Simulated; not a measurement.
# The cost of calculations on BNH5

BNH5 has 7 atoms, and is taken here as neutral and with spin multiplicity 2. A run at the MP2/def2-TZVPP level (132 basis functions) needed 1.2 s, on 1 thread of an Arm Neoverse V2. Every run below took under ten seconds.

Neighbour distances: B–N 1.62 Å, N–H 1.02 to 1.03 Å, B–H 1.21 Å. Single points, run with an electronic-structure code. Settings: def2-TZVPP (132 functions); unrestricted. Each one ran with 1 thread of an Arm Neoverse V2.
- PBE: 2.3 s; energy −82.45764 hartree
- r²SCAN: 3.9 s; energy −82.52746 hartree
- HF: 0.66 s; energy −82.01880 hartree
- B3LYP: 2.5 s; energy −82.58895 hartree
- MP2 (2 frozen orbitals): 1.2 s; energy −82.35522 hartree, correlation energy −0.33642 hartree

No ratio to PBE is drawn for r²SCAN, B3LYP or MP2, because of different settings or searches for a lower state.

The MP2 run was launched with `dft run input.yaml --threads 1 --pin off --max-ram 3480MiB --events-out events.jsonl --progress --plain --runs-dir runs`.

Each time is the wall time of a single run on a host shared with other jobs, which makes it rough. The times of the program are those of a development build of December 2026. Unless noted, its times include a search for a lower state from other starts. The results hold for the settings shown, and need not be converged.
